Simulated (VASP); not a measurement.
# Pu2TeO2: results and run times by method

The system is a crystal of composition Pu2TeO2. A run at the r²SCAN level (5 atoms, 8×8×4 k mesh) took 9.9 min in VASP, with 4 MPI ranks on an Intel Xeon Platinum 8488C (Sapphire Rapids).

Cell: 5 atoms, space group P-3m1, edges of 3.968, 3.968 and 7.340 Å, angles of 90°, 90° and 120°, 20.02 Å³ per atom. Single point with forces, stress and populations, run with VASP 6.6.1. Settings: plane waves to 600 eV with PAW (O, Pu, Te); a 6×6×4 k mesh; spin-polarised. PBE took 4.6 min with 1 MPI rank on an Intel Xeon Platinum 8259CL (Cascade Lake). Result: no gap, pressure −0.6 GPa, largest force 0.025 eV/Å, net moment 10.00 μB.

Another cell: 5 atoms, space group P-3m1, edges of 4.075, 4.075 and 7.610 Å, angles of 90°, 90° and 120°, 21.89 Å³ per atom. Single point with forces, stress, populations and fields on a grid, run with VASP 6.6.1. Settings: plane waves to 800 eV with PAW (O, Pu, Te); an 8×8×4 k mesh; spin-polarised. r²SCAN took 9.9 min with 4 MPI ranks on an Intel Xeon Platinum 8488C (Sapphire Rapids). Result: gap 0.28 eV, pressure −5.8 GPa, largest force 0.035 eV/Å.

The time of r²SCAN includes a first step with PBE, which took 4.2 min.

Each step of the r²SCAN run was launched with `mpirun -np 4 vasp_std > vasp.out`.

Times are wall-clock times, each measured once on a host shared with other jobs, which makes it rough. Gaps are read on the k mesh, which can miss the band edges. Some runs may not have reached the lowest state. The results hold for the settings shown, and need not be converged.
